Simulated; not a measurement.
# Timings for C18H15F6SbTe: PBE, PBE0 and more

C18H15F6SbTe has 41 atoms, and is taken here with a charge of −1 and with spin multiplicity 2. A run at the PBE0-D4/def2-TZVP level (934 basis functions) needed 31 s, on one NVIDIA H100 GPU and 2 threads of an AMD EPYC 7R13 (Zen 3).

Neighbour distances: Sb–F 1.93 to 2.01 Å, C–Te 2.14 to 2.16 Å, C–C 1.40 to 1.41 Å, C–H 1.10 Å. No bond of normal length joins SbF6 and C18H15Te, which come within 2.23 Å. Single points, run with an electronic-structure code. Settings: def2-TZVP (934 functions); unrestricted; no search from other starts; density fitting; core potential. Each one ran with one NVIDIA H100 GPU and 2 threads of an AMD EPYC 7R13 (Zen 3).

| Method | Energy (hartree) | Wall time | Notes |
| --- | --- | --- | --- |
| LDA | −1792.06875 | 21 s | started from an earlier run |
| PBE-D4 | −1801.56901 | 21 s | started from an earlier run |
| PBE0-D4 | −1801.61082 | 31 s |  |

No ratio to PBE-D4 is drawn for PBE0-D4, since the runs differ in settings. The highest filled level lies above zero in at least one run, where the extra charge is then held only by the finite basis.

The PBE0-D4 run was launched with `dft run in.yaml --threads 2 --pin off --events-out ev --progress --plain --max-ram 32768MiB --backend cuda --devices 0, --max-vram 18GiB`.

Times are wall-clock times, each measured once on a shared host, where other jobs can slow it. Other jobs may have used the GPU too. The times of the program are those of a development build of December 2026. Results belong to these settings; their convergence is not shown here.
